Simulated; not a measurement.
# The cost of calculations on CH4Cl3HfN

CH4Cl3HfN has 10 atoms, and is taken here as neutral and with spin multiplicity 1. A run at the CCSD(T)/def2-SVP level (134 basis functions) took 16 s, on 4 threads of an Intel Xeon Platinum 8259CL (Cascade Lake). Every run below took under a minute.

Neighbour distances include: Hf–Cl 2.34 to 2.35 Å, Hf–N 1.99 Å, Hf–C 3.07 Å, C–N 1.45 Å. Single points, computed with an electronic-structure code. Settings: core potential. Each one ran with 4 threads of an Intel Xeon Platinum 8259CL (Cascade Lake).

| Method | Basis | Energy (hartree) | Correlation energy (hartree) | HOMO–LUMO gap (eV) | Dipole (D) | Wall time | Notes |
| --- | --- | --- | --- | --- | --- | --- | --- |
| BLYP-D4 | def2-TZVPP (300 functions) | −1524.20673 | – | 3.98 | – | 3.9 s |  |
| revPBE-D4 | def2-TZVPP (300 functions) | −1524.04525 | – | 4.00 | – | 4.0 s |  |
| B97M-V | def2-TZVPP (300 functions) | −1523.90642 | – | 4.55 | – | 17 s |  |
| r²SCAN-D4 | def2-TZVPP (300 functions) | −1524.14350 | – | 4.44 | 3.08 | 8.5 s | also forces |
| HSE06-D4 | def2-TZVPP (300 functions) | −1523.65794 | – | 5.37 | – | 7.5 s |  |
| LC-ωPBE | def2-TZVPP (300 functions) | −1523.83794 | – | 11.20 | – | 5.5 s |  |
| PBE0-D4 | def2-TZVPP (300 functions) | −1523.68780 | – | 6.15 | – | 7.5 s |  |
| B2PLYP | def2-TZVPP (300 functions) | −1523.68835 | – | – | – | 10 s | 17 frozen orbitals |
| MP2 | def2-TZVPP (300 functions) | −1522.27714 | −1.27081 | – | – | 7.0 s | 17 frozen orbitals |
| RPA@PBE | def2-TZVPP (300 functions) | −1522.94213 | −2.02013 | – | – | 9.0 s | 17 frozen orbitals |
| CCSD(T) | def2-SVP (134 functions) | −1521.41916 | −1.00893 | – | – | 16 s | 17 frozen orbitals |

At the same numerical settings on the same kind of machine, B2PLYP/def2-TZVPP took about 2.6 times as long as BLYP-D4/def2-TZVPP, MP2/def2-TZVPP about 1.8 times and RPA@PBE/def2-TZVPP about 2.3 times. No ratio to BLYP-D4/def2-TZVPP is drawn for r²SCAN-D4/def2-TZVPP or CCSD(T)/def2-SVP, since the runs differ in settings.

The CCSD(T)/def2-SVP run was launched with `dft run in.yaml --threads 4 --pin off --events-out ev --progress --plain --max-ram 11315MiB`.

Times are wall-clock times, each measured once on a shared host, where other jobs can slow it. The times of the program are those of a development build of December 2026. Unless noted, its times include a search for a lower state from other starts. Results belong to these settings; their convergence is not shown here.
